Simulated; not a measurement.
Timings for C8H12Br2FeN4: PBE, MP2 and more

C8H12Br2FeN4 has 27 atoms, and is taken here with a charge of +1 and with spin multiplicity 2. A run at the MP2/def2-SVP level (323 basis functions) finished in 70 s, on 8 threads of an Intel Xeon 6975P-C (Granite Rapids), building on an earlier run. Every run below took under five minutes.

Neighbour distances include: Fe–Br 2.35 Å, Fe–N 1.88 to 1.95 Å, C–N 1.17 Å, C–C 1.45 Å. Single points, run with an electronic-structure code. Settings: unrestricted; no search from other starts; started from an earlier run. Each run used 8 threads of an Intel Xeon 6975P-C (Granite Rapids).

Method     Basis                      Energy (hartree)  Correlation energy (hartree)  Wall time  Notes
BLYP-D4    def2-TZVP (585 functions)  −6943.22857       –                             16 s       density fitting
PBE-D4     def2-TZVP (585 functions)  −6941.58403       –                             15 s       density fitting
r²SCAN-D4  def2-TZVP (585 functions)  −6942.86668       –                             27 s       density fitting
HF         STO-3G (126 functions)     −6859.41406       –                             15 s
PBE0-D4    def2-TZVP (585 functions)  −6941.73963       –                             76 s       density fitting
MP2        def2-SVP (323 functions)   −6936.14417       −2.54920                      70 s       35 frozen orbitals

No ratio to PBE-D4/def2-TZVP is drawn for r²SCAN-D4/def2-TZVP, PBE0-D4/def2-TZVP or MP2/def2-SVP, because of different settings or a start from an earlier run. ⟨S²⟩ of the unrestricted determinant reaches 2.43, against 0.75 for a pure spin state.

The MP2/def2-SVP run was launched with:
    dft run in.yaml --threads 8 --pin off --events-out ev --progress --plain --max-ram 19148MiB

Each time is the wall time of a single run on a host shared with other jobs, which makes it rough. The times of the program are those of a development build of December 2026. Results belong to these settings; their convergence is not shown here.
